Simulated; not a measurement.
# Timings for C36H26O12S6: PBE, PBE0 and more

C36H26O12S6 has 80 atoms, and is taken here with a charge of +1 and with spin multiplicity 2. A run at the PBE0-D4/def2-TZVP level (1866 basis functions) took 32 s, on one NVIDIA H100 GPU and 11 threads of an AMD EPYC 7R13 (Zen 3). Every run below took under a minute.

Neighbour distances: C–S 1.74 to 1.76 Å, C–O 1.37 to 1.43 Å, C–C 1.38 to 1.53 Å, C–H 1.09 to 1.12 Å. Single points, run with an electronic-structure code. Settings: def2-TZVP (1866 functions); unrestricted; no search from other starts; density fitting. Each one ran with one NVIDIA H100 GPU and 11 threads of an AMD EPYC 7R13 (Zen 3).

| Method | Energy (hartree) | Wall time | Notes |
| --- | --- | --- | --- |
| PBE-D4 | −4676.45298 | 17 s | started from an earlier run |
| PBE0-D4 | −4676.66611 | 32 s |  |
| r²SCANh-D4 | −4678.49881 | 41 s | started from an earlier run |

No ratio to PBE-D4 is drawn for PBE0-D4 or r²SCANh-D4, because of different settings or a start from an earlier run.

The PBE0-D4 run was launched with `dft run in.yaml --threads 11 --pin off --events-out ev --progress --plain --max-ram 166912MiB --backend cuda --devices 0, --max-vram 75GiB`.

Each time is the wall time of a single run on a host shared with other jobs, which makes it rough. The times of the program are those of a development build of December 2026. Results belong to these settings; their convergence is not shown here.
